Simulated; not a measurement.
# What r²SCAN and CCSD(T) cost for GeSiNH5F

GeSiNH5F (SMILES F[SiH2][NH2+][GeH]) has 9 atoms, and is taken here with a charge of +1 and with spin multiplicity 1. A run at the CCSD(T)/def2-SVP level (103 basis functions) finished in 6.6 s, on 2 threads of an Intel Xeon Platinum 8488C (Sapphire Rapids). Every run below took under ten seconds.

Neighbour distances include: Ge–N 2.22 Å, Si–F 1.67 Å, Si–N 1.82 Å, Ge–H 1.60 Å. Single points, computed with an electronic-structure code. Hardware for each run: 2 threads of an Intel Xeon Platinum 8488C (Sapphire Rapids).

| Method | Basis | Energy (hartree) | Correlation energy (hartree) | HOMO–LUMO gap (eV) | Wall time | Notes |
| --- | --- | --- | --- | --- | --- | --- |
| PBE0 | def2-TZVPD (219 functions) | −2523.44404 | – | 5.13 | 6.9 s | also forces |
| MP2 | def2-TZVPP (222 functions) | −2521.83447 | −0.80935 | – | 5.1 s | 16 frozen orbitals |
| CCSD(T) | def2-SVP (103 functions) | −2521.17024 | −0.71122 | – | 6.6 s | 16 frozen orbitals |

No ratio to PBE0/def2-TZVPD is drawn for MP2/def2-TZVPP or CCSD(T)/def2-SVP, since the runs differ in settings.

Another geometry was used too. Neighbour distances include: Ge–N 2.19 Å, Si–F 1.64 Å, Si–N 1.82 Å, Ge–H 1.61 Å. Single point, run with an electronic-structure code. Settings: def2-SVP (103 functions); no search from other starts. r²SCAN-D4 took 1.4 s on 2 threads of an Intel Xeon Platinum 8488C (Sapphire Rapids). Result: energy −2523.32117 hartree, HOMO–LUMO gap 3.46 eV.

The CCSD(T)/def2-SVP run was launched with `dft run input.yaml --threads 2 --pin off --max-ram 4350MiB --events-out events.jsonl --progress --plain --runs-dir runs`.

Each time is the wall time of a single run on a host shared with other jobs, which makes it rough. The times of the program are those of a development build of December 2026. Unless noted, its times include a search for a lower state from other starts. The results hold for the settings shown, and need not be converged.
